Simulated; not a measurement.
C3B2: results and run times by method

C3B2 has 5 atoms, and is taken here as neutral and with spin multiplicity 5, which need not be its ground state. A run at the CCSD(T)/def2-TZVPP level (155 basis functions) took 72 s, on 2 threads of an Arm Neoverse V1, building on an earlier run. Every run below took under five minutes.

Neighbour distances: C–C 1.36 Å, B–C 1.55 to 1.91 Å, B–B 1.64 Å. Single points, computed with an electronic-structure code. Settings: unrestricted; no search from other starts; started from an earlier run. Each run used 2 threads of an Arm Neoverse V1.

Method     Basis                       Energy (hartree)  Correlation energy (hartree)  Wall time  Notes
LDA        def2-TZVP (155 functions)   −162.05234        –                             1.6 s
PBE-D4     def2-TZVP (155 functions)   −163.45246        –                             2.8 s
B97M-V     def2-TZVP (155 functions)   −163.70474        –                             9.5 s
r²SCAN-D4  def2-TZVP (155 functions)   −163.58058        –                             5.0 s
B3LYP-D4   def2-TZVP (155 functions)   −163.67088        –                             3.0 s
HSE06-D4   def2-TZVP (155 functions)   −163.44920        –                             3.3 s
ωB97M-V    def2-TZVP (155 functions)   −163.59572        –                             9.5 s
PBE-QIDH   def2-TZVP (155 functions)   −163.40491        –                             4.8 s      5 frozen orbitals
MP2        def2-TZVP (155 functions)   −163.17425        −0.50092                      2.0 s      5 frozen orbitals
RPA@PBE    def2-TZVP (155 functions)   −163.53020        −0.92621                      3.7 s      5 frozen orbitals
CCSD(T)    def2-TZVPP (155 functions)  −163.26048        −0.58714                      72 s       5 frozen orbitals

No ratio to PBE-D4/def2-TZVP is drawn for the higher levels, because of different settings or a start from an earlier run. ⟨S²⟩ of the unrestricted determinant reaches 6.37, against 6.00 for a pure spin state. The T1 diagnostic reaches 0.057, so coupled cluster is less dependable here than usual.

The CCSD(T)/def2-TZVPP run was launched with:
    dft run in.yaml --threads 2 --pin off --events-out ev --progress --plain --max-ram 4352MiB

Each time is the wall time of a single run on a shared host, where other jobs can slow it. The program was a development build of December 2026, and later builds may differ in speed. The results hold for the settings shown, and need not be converged.
